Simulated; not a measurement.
# SnPNH3 at 3 levels of theory: results, times and hardware

SnPNH3 (SMILES [NH2][Sn]=[PH]) has 6 atoms, and is taken here as neutral and with spin multiplicity 2. A run at the CCSD(T)/def2-SVP level (73 basis functions) took 18 s, on 1 thread of an Arm Neoverse V2.

Neighbour distances: Sn–P 2.61 Å, Sn–N 2.04 Å, P–H 1.44 Å, N–H 1.02 Å. Single points, computed with an electronic-structure code. Settings: unrestricted; core potential. Each one ran with 1 thread of an Arm Neoverse V2.

| Method | Basis | Energy (hartree) | Correlation energy (hartree) | Wall time | Notes |
| --- | --- | --- | --- | --- | --- |
| MP2 | def2-TZVPP (165 functions) | −610.97303 | −0.65463 | 38 s | 10 frozen orbitals |
| CCSD(T) | def2-SVP (73 functions) | −610.53884 | −0.41791 | 18 s | 10 frozen orbitals |

No ratio is drawn from the two times, since the runs differ in settings.

Another geometry was used too. Neighbour distances: Sn–P 2.54 Å, Sn–N 2.04 Å, P–H 1.39 Å, N–H 1.01 Å. Single point, computed with an electronic-structure code. Settings: def2-SVP (73 functions); unrestricted; no search from other starts; core potential. r²SCAN-D4 took 5.1 s on 1 thread of an Arm Neoverse V2. Result: energy −612.05969 hartree.

The CCSD(T)/def2-SVP run was launched with `dft run input.yaml --threads 1 --pin off --max-ram 2610MiB --events-out events.jsonl --progress --plain --runs-dir runs`.

Each time is the wall time of a single run on a host shared with other jobs, which makes it rough. The times of the program are those of a development build of December 2026. Unless noted, its times include a search for a lower state from other starts. The results hold for the settings shown, and need not be converged.
